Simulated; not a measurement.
# C8H18O6: results and run times by method

C8H18O6 has 32 atoms, and is taken here with a charge of −1 and with spin multiplicity 2. A run at the PBE0-D4/def2-TZVP level (542 basis functions) took 2.4 min, on 4 threads of an AMD EPYC 7R43 (Zen 3). Every run below took under five minutes.

Neighbour distances: C–O 1.39 to 1.43 Å, C–C 1.52 Å, C–H 1.11 to 1.12 Å. Single points, run with an electronic-structure code. Settings: def2-TZVP (542 functions); unrestricted; no search from other starts. Hardware for each run: 4 threads of an AMD EPYC 7R43 (Zen 3).

| Method | Energy (hartree) | Wall time | Notes |
| --- | --- | --- | --- |
| PBE-D4 | −766.34153 | 32 s | started from an earlier run |
| PBE0-D4 | −766.35787 | 2.4 min |  |

No cost ratio is given, since the runs differ in settings. The highest filled level lies above zero in at least one run, where the extra charge is then held only by the finite basis.

The PBE0-D4 run was launched with `dft run in.yaml --threads 4 --pin off --events-out ev --progress --plain --max-ram 9574MiB`.

Times are wall-clock times, each measured once on a shared host, where other jobs can slow it. The times of the program are those of a development build of December 2026. Results belong to these settings; their convergence is not shown here.
